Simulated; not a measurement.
# What r²SCAN and CCSD(T) cost for C4H4S3

C4H4S3 (SMILES Sc1ccsc1S) has 11 atoms, and is taken here as neutral and with spin multiplicity 1. A run at the CCSD(T)/def2-SVP level (130 basis functions) finished in 17 s, on 2 threads of an Intel Xeon Platinum 8488C (Sapphire Rapids). Every run below took under a minute.

Neighbour distances: C–S 1.72 to 1.77 Å, C–C 1.37 to 1.43 Å, S–H 1.35 to 1.36 Å, C–H 1.09 Å. Single points, run with an electronic-structure code. Each run used 2 threads of an Intel Xeon Platinum 8488C (Sapphire Rapids).

| Method | Basis | Energy (hartree) | Correlation energy (hartree) | Wall time | Notes |
| --- | --- | --- | --- | --- | --- |
| MP2 | def2-TZVPP (306 functions) | −1347.61719 | −1.16279 | 15 s | 19 frozen orbitals |
| CCSD(T) | def2-SVP (130 functions) | −1346.87976 | −1.01457 | 17 s | 19 frozen orbitals |

No ratio is drawn from the two times, since the runs differ in settings.

Another geometry was used too. Neighbour distances: C–S 1.72 to 1.76 Å, C–C 1.35 to 1.42 Å, S–H 1.33 Å, C–H 1.07 to 1.08 Å. Single point, run with an electronic-structure code. Settings: def2-SVP (130 functions); no search from other starts. r²SCAN-D4 took 2.0 s on 2 threads of an Intel Xeon Platinum 8488C (Sapphire Rapids). Result: energy −1348.73497 hartree, HOMO–LUMO gap 3.82 eV.

The CCSD(T)/def2-SVP run was launched with `dft run input.yaml --threads 2 --pin off --max-ram 5220MiB --events-out events.jsonl --progress --plain --runs-dir runs`.

Times are wall-clock times, each measured once on a host shared with other jobs, which makes it rough. The program was a development build of December 2026, and later builds may differ in speed. Unless noted, its times include a search for a lower state from other starts. The results hold for the settings shown, and need not be converged.
